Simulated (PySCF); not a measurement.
# What ωB97X-D and PBE0 cost for C4H13GaO2Si

C4H13GaO2Si (SMILES [SiH3][O][GaH2-][O+]1CCCC1) has 21 atoms, and is taken here as neutral and with spin multiplicity 1. An NMR calculation at the PBE0/pcSseg-1 level (232 basis functions) finished in 48 s in PySCF, on 1 thread of an Arm Neoverse V1.

Neighbour distances include: Ga–O 1.83 to 2.09 Å, Si–O 1.63 Å, C–O 1.43 to 1.44 Å, C–C 1.52 to 1.54 Å. NMR calculations, run with PySCF 2.14.0 (with in-house routines). Settings: pcSseg-1 (232 functions); density fitting. Hardware for each run: 1 thread of an Arm Neoverse V1.

| Method | Mean C shielding (ppm) | Mean H shielding (ppm) | HOMO–LUMO gap (eV) | Wall time | Notes |
| --- | --- | --- | --- | --- | --- |
| PBE0 | 134.3 | 27.55 | 8.03 | 48 s | continuum solvent, methanol |
| ωB97X-D | 134.7 | 27.70 | 11.49 | 63 s |  |

No cost ratio is given, since the runs differ in settings.

Each time is the wall time of a single run on a host shared with other jobs, which makes it rough. The results hold for the settings shown, and need not be converged.
